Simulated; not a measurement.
# Zr3MnS4 at 2 levels of theory: results, times and hardware

The system is a crystal of composition Zr3MnS4. A relaxation of cell and atoms at the r²SCAN level (8 atoms, 8×8×8 k mesh) finished in 5.2 min, on 1 thread of an Arm Neoverse V2. Every run below took under ten minutes.

Starting cell: 8 atoms, space group Pm-3m, edges of 5.223 Å, angles of 90°, 17.82 Å³ per atom. Relaxation of cell and atoms, run with an electronic-structure code. Further output: populations. Settings: plane waves to 500 eV with PAW; an 8×8×8 k mesh; spin-polarised. r²SCAN took 5.2 min on 1 thread of an Arm Neoverse V2. Result: relaxed volume 17.72 Å³/atom, no gap, net moment 3.67 μB.

Starting cell: 8 atoms, space group Pm-3m, edges of 5.109 Å, angles of 90°, 16.67 Å³ per atom. Relaxation of cell and atoms, run with an electronic-structure code. Further output: populations. Settings: plane waves to 420 eV with PAW; an 8×8×8 k mesh; spin-polarised. PBEsol took 1.7 min on 1 thread of an Intel Xeon Platinum 8488C (Sapphire Rapids). Result: relaxed volume 16.95 Å³/atom, no gap, net moment 3.59 μB.

The r²SCAN run was launched with `dft run input.yaml --threads 1 --pin off --max-ram 2560MiB --backend cpu --events-out ev --progress --plain --runs-dir out`.

Times are wall-clock times, each measured once on a host shared with other jobs, which makes it rough. The times of the program are those of a development build of December 2026. With spin, its times can include a search for a lower state. Some runs may not have reached the lowest state. The results hold for the settings shown, and need not be converged.
